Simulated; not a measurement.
# Timings for MgSnCl4: PBEsol and r²SCAN

The system is a crystal of composition MgSnCl4. A relaxation of cell and atoms at the r²SCAN+rVV10 level (6 atoms, 4×4×6 k mesh) finished in 62 s, on 2 threads of an Arm Neoverse V2. Every run below took under five minutes.

Starting cell: 6 atoms, space group Cmmm, edges of 6.343, 6.343 and 3.902 Å, angles of 90°, 90° and 90.5°, 26.17 Å³ per atom. Relaxation of cell and atoms, run with an electronic-structure code. Settings: plane waves to 500 eV with PAW; a 4×4×6 k mesh; no spin polarisation. r²SCAN+rVV10 took 62 s on 2 threads of an Arm Neoverse V2. Result: relaxed volume 26.23 Å³/atom, gap 2.89 eV.

Starting cell: 6 atoms, edges of 6.333, 6.372 and 3.887 Å, angles of 89.3°, 90.3° and 89.9°, 26.14 Å³ per atom. Relaxation of cell and atoms, computed with an electronic-structure code. Settings: plane waves to 420 eV with PAW; a 4×4×4 k mesh; no spin polarisation. PBEsol took 1.8 min on 2 threads of an Arm Neoverse V2. Result: relaxed volume 25.53 Å³/atom, gap 2.53 eV.

The r²SCAN+rVV10 run was launched with `dft run input.yaml --threads 2 --pin off --max-ram 2211MiB --backend cpu --events-out ev --progress --plain --runs-dir out`.

Each time is the wall time of a single run on a host shared with other jobs, which makes it rough. The program was a development build of December 2026, and later builds may differ in speed. Gaps are read on the k mesh, which can miss the band edges. The results hold for the settings shown, and need not be converged.
